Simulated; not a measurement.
# The cost of calculations on C6H16Si4

C6H16Si4 has 26 atoms, and is taken here with a charge of −1 and with spin multiplicity 2. A run at the B2PLYP/def2-TZVP level (430 basis functions) needed 16 s, on one NVIDIA H100 GPU and 2 threads of an AMD EPYC 7R13 (Zen 3), building on an earlier run. Every run below took under a minute.

Neighbour distances: Si–C 1.90 Å, Si–H 1.51 Å, C–H 1.11 Å. Single points, computed with an electronic-structure code. Settings: def2-TZVP (430 functions); unrestricted; no search from other starts; density fitting. Each one ran with one NVIDIA H100 GPU and 2 threads of an AMD EPYC 7R13 (Zen 3).

| Method | Energy (hartree) | Wall time | Notes |
| --- | --- | --- | --- |
| PBE-D4 | −1395.54850 | 13 s | started from an earlier run |
| PBE0-D4 | −1395.69999 | 19 s |  |
| B2PLYP | −1395.70306 | 16 s | 26 frozen orbitals; started from an earlier run |

No ratio to PBE-D4 is drawn for PBE0-D4 or B2PLYP, because of different settings or a start from an earlier run. The highest filled level lies above zero in at least one run, where the extra charge is then held only by the finite basis. A busy host probably lengthened the runs of PBE-D4, PBE0-D4 and B2PLYP.

The B2PLYP run was launched with `dft run in.yaml --threads 2 --pin off --events-out ev --progress --plain --max-ram 32768MiB --backend cuda --devices 0, --max-vram 18GiB`.

Each time is the wall time of a single run on a host shared with other jobs, which makes it rough. Other jobs may have used the GPU too. The times of the program are those of a development build of December 2026. Results belong to these settings; their convergence is not shown here.
